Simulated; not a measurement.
What r²SCAN and PBE0 cost for C2FLi

C2FLi (SMILES [Li][C]#CF) has 4 atoms, and is taken here as neutral and with spin multiplicity 3, which need not be its ground state. A run at the PBE0/def2-TZVPD level (131 basis functions) needed 63 s, on 1 thread of an Arm Neoverse V2. Every run below took under five minutes.

Neighbour distances: C–F 1.29 Å, C–C 1.23 Å, Li–C 1.87 Å. Single point, computed with an electronic-structure code. Settings: def2-TZVPD (131 functions); unrestricted. PBE0 took 63 s on 1 thread of an Arm Neoverse V2. Result: energy −183.17734 hartree.

Another geometry was used too. Neighbour distances: C–F 1.31 Å, C–C 1.21 Å, Li–C 1.84 Å. Single point, run with an electronic-structure code. Settings: def2-SVP (51 functions); unrestricted; no search from other starts. r²SCAN-D4 took 17 s on 1 thread of an Arm Neoverse V2. Result: energy −183.06658 hartree.

The PBE0/def2-TZVPD run was launched with:
    dft run input.yaml --threads 1 --pin off --max-ram 2610MiB --events-out events.jsonl --progress --plain --runs-dir runs

Each time is the wall time of a single run on a host shared with other jobs, which makes it rough. The times of the program are those of a development build of December 2026. Unless noted, its times include a search for a lower state from other starts. The results hold for the settings shown, and need not be converged.
